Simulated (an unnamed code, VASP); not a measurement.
How long does PBE0 take for K?

The system is a crystal of composition K. A run at the PBE0 level (1 atom, 4×4×4 k mesh) took 2.8 min in VASP, with 1 MPI rank on an Intel Xeon Platinum 8488C (Sapphire Rapids).

Cell: 1 atom, space group Fm-3m, edges of 4.797 Å, angles of 60°, 78.05 Å³ per atom. Single points, run with VASP 6.6.1. Settings: plane waves to 520 eV with PAW (K_sv); no spin polarisation.

Method          k mesh  Gap (eV)  Pressure (GPa)  Wall time  Hardware                                                 Notes
PBE             7×7×7   none      −0.2            26 s       1 MPI rank, Intel Xeon Platinum 8259CL (Cascade Lake)    also fields on a grid
r²SCAN          6×6×6   none      −0.1            27 s       1 MPI rank, Intel Xeon Platinum 8488C (Sapphire Rapids)  also fields on a grid
PBE0            4×4×4   none      −0.1            2.8 min    1 MPI rank, Intel Xeon Platinum 8488C (Sapphire Rapids)
r²SCAN0-D3(BJ)  5×5×5   none      −0.2            7.9 min    1 MPI rank, Intel Xeon Platinum 8259CL (Cascade Lake)

No ratio to PBE is drawn for r²SCAN, PBE0 or r²SCAN0-D3(BJ), since the runs differ in hardware or settings. The times of r²SCAN, PBE0 and r²SCAN0-D3(BJ) include a first step with PBE, which took 4.8 s, 5.5 s and 6.3 s.

The starting cell is the same as above. Relaxations of cell and atoms, run with the unnamed code. Settings: a 12×12×12 k mesh; no spin polarisation. Hardware for each run: 1 thread of an Arm Neoverse N1.

Method      Basis        Relaxed volume (Å³/atom)  Gap (eV)  Notes
PBE-D3(BJ)  PAW, 420 eV  69.28                     none      also fields on a grid
r²SCAN      PAW, 500 eV  76.76                     none

Each step of the PBE0 run was launched with:
    mpirun -np 1 vasp_std > vasp.out

Each time is the wall time of a single run on a host shared with other jobs, which makes it rough. The results hold for the settings shown, and need not be converged.
